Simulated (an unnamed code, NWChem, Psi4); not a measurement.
The cost of calculations on CH4Cd

CH4Cd has 6 atoms, and is taken here as neutral and with spin multiplicity 1. A run at the CCSD(T)/def2-TZVPP level (143 basis functions) took 18 s in the unnamed code, on 4 threads of an Arm Neoverse V1, building on an earlier run.

Neighbour distances: Cd–C 2.11 Å, Cd–H 1.67 Å, C–H 1.09 Å. Single points, run with the unnamed code. Settings: no search from other starts; core potential; started from an earlier run. Each one ran with 4 threads of an Arm Neoverse V1.

Method      Basis                       Energy (hartree)  Correlation energy (hartree)  HOMO–LUMO gap (eV)  Wall time  Notes
BLYP-D4     def2-TZVP (95 functions)    −208.20352        –                             4.99                0.65 s
PBE-D4      def2-TZVP (95 functions)    −208.20870        –                             5.12                0.55 s
B97M-V      def2-TZVP (95 functions)    −208.26010        –                             5.36                2.3 s
r²SCAN-D4   def2-TZVP (95 functions)    −208.29526        –                             5.71                1.2 s
LC-ωPBE     def2-TZVP (95 functions)    −208.26376        –                             11.35               0.75 s
r²SCAN0-D4  def2-TZVP (95 functions)    −208.25367        –                             7.27                1.4 s
ωB97X-V     def2-TZVP (95 functions)    −208.22280        –                             10.84               2.3 s
PBE-QIDH    def2-TZVP (95 functions)    −208.07459        –                             –                   1.0 s      1 frozen orbital
MP2         def2-TZVP (95 functions)    −207.73985        −0.70170                      –                   0.40 s     1 frozen orbital
RPA@PBE     def2-TZVP (95 functions)    −208.00908        −1.00152                      –                   1.1 s      1 frozen orbital
CCSD(T)     def2-TZVPP (143 functions)  −207.97393        −0.93356                      –                   18 s       1 frozen orbital

No ratio to PBE-D4/def2-TZVP is drawn for the higher levels, because of different settings or a start from an earlier run.

Another geometry was used too. Neighbour distances: Cd–C 2.18 Å, Cd–H 1.72 Å, C–H 1.09 Å. Single points, computed with Psi4 1.11.

Method  Basis                     Energy (hartree)  Correlation energy (hartree)  HOMO–LUMO gap (eV)  Dipole (D)  Hardware                                             Notes
PBE     def2-SVP (65 functions)   −208.11539        –                             5.06                0.59        1 thread, Intel Xeon Platinum 8259CL (Cascade Lake)  core potential
r²SCAN  STO-3G (36 functions)     −5453.69013       –                             6.86                0.27        1 thread, Intel Xeon Platinum 8259CL (Cascade Lake)  also forces
HF      def2-TZVP (95 functions)  −207.03891        –                             11.53               0.38        1 thread, AMD EPYC 9R45 (Zen 5)                      core potential
HSE06   def2-TZVP (95 functions)  −208.20432        –                             6.06                0.43        1 thread, AMD EPYC 7R43 (Zen 3)                      core potential
B2PLYP  def2-SVP (65 functions)   −207.93573        –                             –                   –           1 thread, Intel Xeon Platinum 8259CL (Cascade Lake)  1 frozen orbital; core potential; density fitting for correlation
MP2     def2-TZVP (95 functions)  −207.73640        −0.69748                      –                   –           1 thread, AMD EPYC 9R45 (Zen 5)                      1 frozen orbital; core potential
CCSD    def2-TZVP (95 functions)  −207.73177        −0.69285                      –                   –           1 thread, AMD EPYC 9R45 (Zen 5)                      1 frozen orbital; core potential

MP2/def2-TZVP gives 101 % of the correlation energy of CCSD/def2-TZVP.

The geometry is the same as just above. Single points, run with NWChem 7.3.0. Each run used 1 thread of an Intel Xeon Platinum 8488C (Sapphire Rapids).

Method  Basis                    Energy (hartree)  HOMO–LUMO gap (eV)  Dipole (D)  Notes
PBE     def2-SVP (65 functions)  −208.11539        –                   0.59        core potential; also forces
r²SCAN  STO-3G (36 functions)    −5453.68984       6.86                0.27        also forces
HF      def2-SVP (65 functions)  −206.95744        11.53               0.45        core potential; also forces
PBE0    def2-SVP (65 functions)  −208.11695        6.81                0.52        core potential; also forces
B2PLYP  def2-SVP (65 functions)  −207.93575        –                   –           1 frozen orbital; core potential

The CCSD(T)/def2-TZVPP run was launched with:
    dft run in.yaml --threads 4 --pin off --events-out ev --progress --plain --max-ram 3916MiB

Each time is the wall time of a single run on a shared host, where other jobs can slow it. The times of the unnamed code are those of a development build of December 2026. Results belong to these settings; their convergence is not shown here.
